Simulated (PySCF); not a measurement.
# Timings for C12H14O2: PBE, B3LYP and more

C12H14O2 (SMILES O=C1CCCC(Cc2ccccc2)O1) has 28 atoms, and is taken here as neutral and with spin multiplicity 1. An NMR calculation at the B3LYP/pcSseg-1 level (308 basis functions) finished in 4.7 min in PySCF, on 1 thread of an Intel Xeon Platinum 8259CL (Cascade Lake).

Neighbour distances: C–O 1.20 to 1.43 Å, C–C 1.38 to 1.54 Å, C–H 1.08 to 1.10 Å. NMR calculations, computed with PySCF 2.14.0 (with in-house routines). Settings: pcSseg-1 (308 functions); density fitting. Each one ran with 1 thread of an Intel Xeon Platinum 8259CL (Cascade Lake).

| Method | Mean C shielding (ppm) | Mean H shielding (ppm) | HOMO–LUMO gap (eV) | Wall time |
| --- | --- | --- | --- | --- |
| PBE | 83.1 | 27.45 | 4.72 | 8.8 min |
| B3LYP | 80.8 | 27.68 | 6.51 | 4.7 min |
| PBE0 | 86.8 | 27.53 | 6.92 | 6.7 min |

No ratio to PBE is drawn for B3LYP or PBE0, because of possibly different loads on the hosts. A busy host probably lengthened the runs of PBE, B3LYP and PBE0.

Times are wall-clock times, each measured once on a shared host, where other jobs can slow it. The results hold for the settings shown, and need not be converged.
